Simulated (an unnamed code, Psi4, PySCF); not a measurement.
# I2: results and run times by method

I2 (SMILES II) has 2 atoms, and is taken here as neutral and with spin multiplicity 1. A run at the full CI/STO-3G level (54 basis functions) finished in 0.79 s in the unnamed code, on 1 thread of an AMD EPYC 9R14 (Zen 4).

Neighbour distances: I–I 2.66 Å. Single points, run with the unnamed code.

| Method | Basis | Energy (hartree) | Correlation energy (hartree) | HOMO–LUMO gap (eV) | Wall time | Hardware | Notes |
| --- | --- | --- | --- | --- | --- | --- | --- |
| BLYP | def2-TZVPP (100 functions) | −595.32798 | – | 1.81 | 5.7 s | 1 thread, Arm Neoverse V1 | core potential |
| PBE | def2-TZVPP (100 functions) | −595.41175 | – | 1.87 | 5.4 s | 1 thread, Arm Neoverse V1 | core potential |
| r²SCAN | def2-TZVPP (100 functions) | −595.66390 | – | 2.18 | 11 s | 1 thread, Arm Neoverse V1 | core potential |
| HF | def2-TZVPP (100 functions) | −593.33929 | – | 9.39 | 3.6 s | 1 thread, Arm Neoverse V1 | core potential |
| B3LYP | def2-TZVPP (100 functions) | −595.62510 | – | 3.31 | 7.5 s | 1 thread, Arm Neoverse V1 | core potential |
| HSE06 | def2-TZVPP (100 functions) | −595.45756 | – | 2.99 | 8.1 s | 1 thread, Arm Neoverse V1 | core potential |
| PBE0 | def2-TZVPP (100 functions) | −595.46051 | – | 3.75 | 7.8 s | 1 thread, Arm Neoverse V1 | core potential |
| PBE-QIDH | def2-TZVPP (100 functions) | −595.15149 | – | – | 10 s | 1 thread, Arm Neoverse V1 | 8 frozen orbitals; core potential |
| MP2 | def2-TZVPP (100 functions) | −594.32528 | −0.98599 | – | 4.2 s | 1 thread, Arm Neoverse V1 | 8 frozen orbitals; core potential |
| RPA@PBE | def2-TZVPP (100 functions) | −594.53736 | −1.21841 | – | 11 s | 1 thread, Arm Neoverse V1 | 8 frozen orbitals; core potential |
| CCSD(T) | def2-TZVPP (100 functions) | −594.28996 | −0.95066 | – | 15 s | 1 thread, Arm Neoverse V1 | 8 frozen orbitals; core potential |
| CCSDT | STO-3G (54 functions) | −13701.42221 | −0.01739 | – | 0.97 s | 1 thread, AMD EPYC 9R14 (Zen 4) | 36 frozen orbitals |
| CCSDT(Q) | STO-3G (54 functions) | −13701.42221 | −0.01739 | – | 1.1 s | 1 thread, AMD EPYC 9R14 (Zen 4) | 36 frozen orbitals |
| CCSDTQ | STO-3G (54 functions) | −13701.42221 | −0.01739 | – | 34 s | 1 thread, AMD EPYC 9R14 (Zen 4) | 36 frozen orbitals |
| full CI | STO-3G (54 functions) | −13701.42221 | – | – | 0.79 s | 1 thread, AMD EPYC 9R14 (Zen 4) | 36 frozen orbitals |

With matching settings and hardware, r²SCAN/def2-TZVPP took about 2.1 times as long as PBE/def2-TZVPP, and PBE0/def2-TZVPP about 1.4 times. No ratio to PBE/def2-TZVPP is drawn for some of the others, because of different hardware or settings or possibly different loads on the hosts. MP2/def2-TZVPP gives 104 % of the correlation energy of CCSD(T)/def2-TZVPP.

Neighbour distances at the start: I–I 2.66 Å. Geometry optimisations, computed with the unnamed code. Settings: def2-TZVPP (100 functions); core potential.

| Method | Energy (hartree) | Correlation energy (hartree) | Wall time | Hardware | Notes |
| --- | --- | --- | --- | --- | --- |
| PBE-D4 | −595.41405 | – | 44 s | 2 threads, Intel Xeon at 2.5 GHz (Skylake/Cascade Lake) |  |
| r²SCAN-D4 | −595.66431 | – | 70 s | 2 threads, Intel Xeon at 2.5 GHz (Skylake/Cascade Lake) |  |
| B3LYP-D4 | −595.62895 | – | 53 s | 2 threads, Intel Xeon at 2.5 GHz (Skylake/Cascade Lake) |  |
| B2PLYP | −595.09876 | – | 3.2 min | 2 threads, Intel Xeon at 2.5 GHz (Skylake/Cascade Lake) | 8 frozen orbitals |
| MP2 | −594.32531 | −0.98609 | 18 s | 1 thread, Intel Xeon 6975P-C (Granite Rapids) | 8 frozen orbitals |
| CCSD(T) | −594.29009 | −0.95086 | 1.9 min | 4 threads, Arm Neoverse V2 | 8 frozen orbitals |

No ratio to PBE-D4 is drawn for the higher levels, because of different hardware or settings or possibly different numbers of steps. MP2 gives 104 % of the correlation energy of CCSD(T). A busy host probably lengthened several of these runs.

Neighbour distances: I–I 2.66 Å. Single points, run with Psi4 1.11. Settings: def2-TZVPP (100 functions); core potential. Each run used 1 thread of an Intel Xeon at 2.5 GHz (Skylake/Cascade Lake).

| Method | Energy (hartree) | Correlation energy (hartree) | HOMO–LUMO gap (eV) | Notes |
| --- | --- | --- | --- | --- |
| PBE | −595.41175 | – | 1.87 | also forces |
| r²SCAN | −595.66342 | – | 2.18 | also forces |
| HF | −593.33929 | – | 9.39 | also forces |
| BHLYP | −595.33620 | – | 5.57 | also forces |
| B2PLYP | −595.09867 | – | – | 8 frozen orbitals; density fitting for correlation |
| MP2 | −594.32528 | −0.98599 | – | 8 frozen orbitals |
| MP3 | −594.25344 | −0.91414 | – | 8 frozen orbitals |
| CCSD | −594.26956 | −0.93026 | – | 8 frozen orbitals |

MP2 gives 106 % of the correlation energy of CCSD.

The geometry is the same as just above. Single points, run with PySCF 2.14.0.

| Method | Basis | Energy (hartree) | Correlation energy (hartree) | HOMO–LUMO gap (eV) | Notes |
| --- | --- | --- | --- | --- | --- |
| PBE | def2-TZVPP (100 functions) | −595.41175 | – | 1.87 | core potential |
| r²SCAN | def2-TZVPP (100 functions) | −595.66390 | – | 2.18 | core potential |
| PBE0 | def2-TZVPP (100 functions) | −595.46051 | – | 3.75 | core potential |
| B2PLYP | def2-TZVPP (100 functions) | −595.09867 | – | – | 8 frozen orbitals; core potential |
| CISD | 6-311G (114 functions) | −13833.73979 | −0.24066 | – | 36 frozen orbitals |
| CCSD(T) | def2-TZVPP (100 functions) | −594.28996 | −0.95066 | – | 8 frozen orbitals; core potential |

The full CI/STO-3G run was launched with `dft run in.yaml --threads 1 --pin off --max-ram 3480MiB --events-out events.jsonl --progress --plain --runs-dir runs`.

Times are wall-clock times, each measured once on a shared host, where other jobs can slow it. The times of the unnamed code are those of a development build of December 2026. Unless noted, its times include a search for a lower state from other starts. Results belong to these settings; their convergence is not shown here.
